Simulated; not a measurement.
# The cost of calculations on W30Al

The system is a supercell of composition W30Al. A run at the r²SCAN level (31 atoms, 2×2×2 k mesh) finished in 17 s, on 8 threads of an AMD EPYC 7R43 (Zen 3).

Cell: 31 atoms, edges of 9.006 Å, angles of 60°, 16.66 Å³ per atom. Single points with forces, run with an electronic-structure code. Settings: no spin polarisation. Each one ran with 8 threads of an AMD EPYC 7R43 (Zen 3).

| Method | Basis | k mesh | Gap (eV) | Largest force (eV/Å) | Wall time |
| --- | --- | --- | --- | --- | --- |
| PBE | PAW (an earlier set), 420 eV | 4×4×4 | none | 0.189 | 66 s |
| r²SCAN | PAW (an earlier set), 500 eV | 2×2×2 | none | 0.094 | 17 s |

No cost ratio is given, since the runs differ in settings.

The r²SCAN run was launched with `dft run input.yaml --threads 8 --pin off --max-ram 18841MiB --backend cpu --events-out ev --progress --plain --runs-dir out`.

Each time is the wall time of a single run on a shared host, where other jobs can slow it. The times of the program are those of a development build of December 2026. Results belong to these settings; their convergence is not shown here.
